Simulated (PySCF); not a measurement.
C11H14SSi: results and run times by method

C11H14SSi (SMILES C[Si](C)(C)c1ccc2sccc2c1) has 27 atoms, and is taken here as neutral and with spin multiplicity 1. An NMR calculation at the ωB97X-D/6-31G* level (218 basis functions) needed 73 s in PySCF, on 1 thread of an Arm Neoverse V2.

Neighbour distances: C–S 1.73 Å, Si–C 1.90 to 1.91 Å, C–C 1.35 to 1.43 Å, C–H 1.08 to 1.10 Å. NMR calculation, run with PySCF 2.14.0 (with in-house routines). Settings: 6-31G* (218 functions); density fitting. ωB97X-D took 73 s on 1 thread of an Arm Neoverse V2. Result: mean C shielding 103.5 ppm, mean H shielding 29.39 ppm, HOMO–LUMO gap 9.03 eV.

The geometry is the same as above. Single point, run with PySCF 2.14.0 (with in-house routines). Settings: 6-31G* (218 functions); density fitting. BP86 took 57 s on 1 thread of an Arm Neoverse V2. Result: energy −1115.33021 hartree, HOMO–LUMO gap 3.87 eV, dipole 0.76 D.

Each time is the wall time of a single run on a shared host, where other jobs can slow it. The results hold for the settings shown, and need not be converged.
